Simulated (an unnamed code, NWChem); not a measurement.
# BH3SF2 at 2 levels of theory: results, times and hardware

BH3SF2 has 7 atoms, and is taken here as neutral and with spin multiplicity 1. A geometry optimisation at the B3LYP/6-31G* level (70 basis functions) finished in 24 s in the unnamed code, on 1 thread of an Arm Neoverse V2.

Neighbour distances at the start include: B–S 1.87 Å, B–F 1.32 Å, S–H 1.35 Å, F–H 0.93 Å. No bond of normal length joins BH2SF and HF, which come within 2.52 Å. Geometry optimisation, computed with the unnamed code. Settings: 6-31G* (70 functions). B3LYP took 24 s on 1 thread of an Arm Neoverse V2. Result: energy −624.59074 hartree, dipole 1.51 D.

Another geometry was used too. Neighbour distances include: B–S 1.79 Å, B–F 1.32 Å, S–H 1.34 Å, F–H 0.92 Å. No bond of normal length joins HF and BH2SF, which come within 2.30 Å. Single point, run with NWChem 7.3.0. Settings: cc-pVDZ (75 functions), SVWN5, on 1 thread of an Intel Xeon Platinum 8259CL (Cascade Lake). Result: energy −621.65440 hartree, dipole 3.30 D.

The B3LYP/6-31G* run was launched with `dft run input.yaml --threads 1 --pin off --max-ram 2048MiB --backend cpu --events-out ev --progress --plain --runs-dir out`.

Times are wall-clock times, each measured once on a host shared with other jobs, which makes it rough. The unnamed code was a development build of December 2026, and later builds may differ in speed. Unless noted, its times include a search for a lower state from other starts. Results belong to these settings; their convergence is not shown here.
